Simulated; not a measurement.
# What PBEsol and HSE06 cost for Cd16ZnSi16P32

The system is a supercell of composition Cd16ZnSi16P32. A run at the HSE06 level (65 atoms, 1×1×1 shifted k mesh) finished in 21 s, on one NVIDIA GB200 GPU and 8 threads of an Arm Neoverse V2. Every run below took under a minute.

Cell: 65 atoms, edges of 11.289, 11.289 and 10.501 Å, angles of 90°, 20.59 Å³ per atom. Single point with forces, populations and analysis of states, computed with an electronic-structure code. Settings: plane waves to 420 eV with PAW; a 1×1×1 shifted k mesh; no spin polarisation; symmetry off. HSE06 took 21 s on one NVIDIA GB200 GPU and 8 threads of an Arm Neoverse V2. Result: largest force 0.260 eV/Å.

At one k point in this cell, the results of HSE06 may be off.

Starting cell: 65 atoms, edges of 11.289, 11.289 and 10.501 Å, angles of 90°, 20.59 Å³ per atom. Its atoms' positions may differ from those above. Relaxation of the atoms, run with an electronic-structure code. Further output: populations. Settings: plane waves to 420 eV with PAW; a 1×1×1 shifted k mesh; no spin polarisation; symmetry off. PBEsol took 6.0 s on one NVIDIA GB200 GPU and 8 threads of an Arm Neoverse V2. Result: gap 0.78 eV.

The HSE06 run was launched with `dft run in.yaml --threads 8 --pin off --max-ram 118750MiB --runs-dir r --events-out ev --progress --plain --backend cuda --devices 0, --max-vram 170GiB`.

Each time is the wall time of a single run on a shared host, where other jobs can slow it. Other jobs may have used the GPU too. The times of the program are those of a development build of December 2026. Gaps lie between the cell's highest filled and lowest empty level on the k mesh. Results belong to these settings; their convergence is not shown here.
